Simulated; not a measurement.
# What r²SCAN and CCSD(T) cost for C5H12Be

C5H12Be (SMILES [BeH][CH2]C(C)CC) has 18 atoms, and is taken here as neutral and with spin multiplicity 1. A run at the CCSD(T)/def2-SVP level (139 basis functions) finished in 48 s, on 2 threads of an Arm Neoverse V1. Every run below took under a minute.

Neighbour distances: C–C 1.52 to 1.54 Å, Be–C 1.69 Å, C–H 1.10 to 1.11 Å, Be–H 1.34 Å. Single points, run with an electronic-structure code. Each run used 2 threads of an Arm Neoverse V1.

| Method | Basis | Energy (hartree) | Correlation energy (hartree) | HOMO–LUMO gap (eV) | Dipole (D) | Wall time | Notes |
| --- | --- | --- | --- | --- | --- | --- | --- |
| PBE0 | def2-SVPD (208 functions) | −212.06756 | – | 7.30 | 0.72 | 9.6 s | also forces |
| MP2 | def2-TZVPP (342 functions) | −211.98274 | −0.96146 | – | – | 15 s | 5 frozen orbitals |
| CCSD(T) | def2-SVP (139 functions) | −211.65907 | −0.86490 | – | – | 48 s | 5 frozen orbitals |

No ratio to PBE0/def2-SVPD is drawn for MP2/def2-TZVPP or CCSD(T)/def2-SVP, since the runs differ in settings.

Another geometry was used too. Neighbour distances: C–C 1.52 to 1.54 Å, Be–C 1.72 Å, C–H 1.09 to 1.10 Å, Be–H 1.28 Å. Single point, run with an electronic-structure code. Settings: def2-SVP (139 functions); no search from other starts. r²SCAN-D4 took 3.6 s on 2 threads of an Arm Neoverse V1. Result: energy −212.17839 hartree.

The CCSD(T)/def2-SVP run was launched with `dft run input.yaml --threads 2 --pin off --max-ram 4350MiB --events-out events.jsonl --progress --plain --runs-dir runs`.

Times are wall-clock times, each measured once on a host shared with other jobs, which makes it rough. The program was a development build of December 2026, and later builds may differ in speed. Unless noted, its times include a search for a lower state from other starts. The results hold for the settings shown, and need not be converged.
